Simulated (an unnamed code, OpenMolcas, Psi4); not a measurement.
# C3H4F2: results and run times by method

C3H4F2 (SMILES FC=CCF) has 9 atoms, and is taken here as neutral and with spin multiplicity 3, which need not be its ground state.

Neighbour distances: C–F 1.34 to 1.39 Å, C–C 1.32 to 1.48 Å, C–H 1.08 to 1.09 Å. Single points, run with Psi4 1.11. Settings: 6-31G* (78 functions); unrestricted.

| Method | Energy (hartree) | Correlation energy (hartree) | Dipole (D) | Wall time | Hardware | Notes |
| --- | --- | --- | --- | --- | --- | --- |
| PBE | −315.84127 | – | 1.57 | 47 s | 1 thread, AMD EPYC 7R43 (Zen 3) | also forces |
| r²SCAN | −316.03905 | – | 1.73 | 54 s | 1 thread, Intel Xeon 6975P-C (Granite Rapids) | also forces |
| HF | −314.62695 | – | 2.14 | 4.2 s | 1 thread, AMD EPYC 7R43 (Zen 3) |  |
| HSE06 | −315.89191 | – | 1.78 | 1.8 min | 1 thread, AMD EPYC 7R43 (Zen 3) |  |
| PBE0 | −315.86348 | – | 1.78 | 27 s | 1 thread, Intel Xeon 6975P-C (Granite Rapids) | also forces |
| ωB97M-V | −316.07713 | – | 1.77 | 2.4 min | 1 thread, AMD EPYC 9R45 (Zen 5) |  |
| DSD-PBEP86 | −315.57948 | – | – | 18 s | 1 thread, AMD EPYC 9R45 (Zen 5) | 5 frozen orbitals; density fitting for correlation |
| MP2 | −315.29486 | −0.66791 | – | 7.5 s | 1 thread, AMD EPYC 7R43 (Zen 3) | 5 frozen orbitals |
| MP3 | −315.32109 | −0.69414 | – | 8.1 s | 1 thread, AMD EPYC 9R45 (Zen 5) | 5 frozen orbitals |
| CCSD | −315.33575 | −0.70880 | – | 77 s | 1 thread, AMD EPYC 7R43 (Zen 3) | 5 frozen orbitals |

On like hardware and at like settings, CCSD took about 10 times as long as MP2. No ratio to MP2 is drawn for MP3, since the runs differ in hardware. MP2 gives 94 % of the correlation energy of CCSD.

The geometry is the same as above. Single points, computed with OpenMolcas 26.06. Settings: 6-31G* (78 functions). Hardware for each run: 1 thread of an Intel Xeon Platinum 8259CL (Cascade Lake).

| Method | Energy (hartree) | Dipole (D) | Notes |
| --- | --- | --- | --- |
| PBE | −315.84127 | 1.57 | unrestricted |
| r²SCAN | −316.03904 | 1.73 | unrestricted |
| HF | −314.62695 | 2.14 | unrestricted |
| PBE0 | −315.86348 | 1.78 | unrestricted |
| CCSD(T) | −315.35196 | – | 5 frozen orbitals; restricted open-shell |

Another geometry was used too. Neighbour distances: C–F 1.33 to 1.39 Å, C–C 1.32 to 1.48 Å, C–H 1.08 to 1.09 Å. Single points, computed with the unnamed code. Settings: def2-SVP (90 functions); unrestricted. Each one ran with 1 thread of an Arm Neoverse V1.

| Method | Energy (hartree) | Correlation energy (hartree) | Notes |
| --- | --- | --- | --- |
| BLYP | −315.88272 | – |  |
| r²SCAN | −315.81024 | – |  |
| HF | −314.38740 | – |  |
| PBE0 | −315.63579 | – |  |
| MP2 | −315.10820 | −0.72079 | 5 frozen orbitals |
| CCSD(T) | −315.16988 | −0.78247 | 5 frozen orbitals |

No ratio to BLYP is drawn for the higher levels, because of different settings or searches for a lower state. MP2 gives 92 % of the correlation energy of CCSD(T).

The CCSD(T)/def2-SVP run was launched with `dft run run.yaml --threads 1 --pin off --max-ram 2610MiB --events-out events.jsonl --progress --plain --runs-dir runs`.

Times are wall-clock times, each measured once on a shared host, where other jobs can slow it. The results hold for the settings shown, and need not be converged.
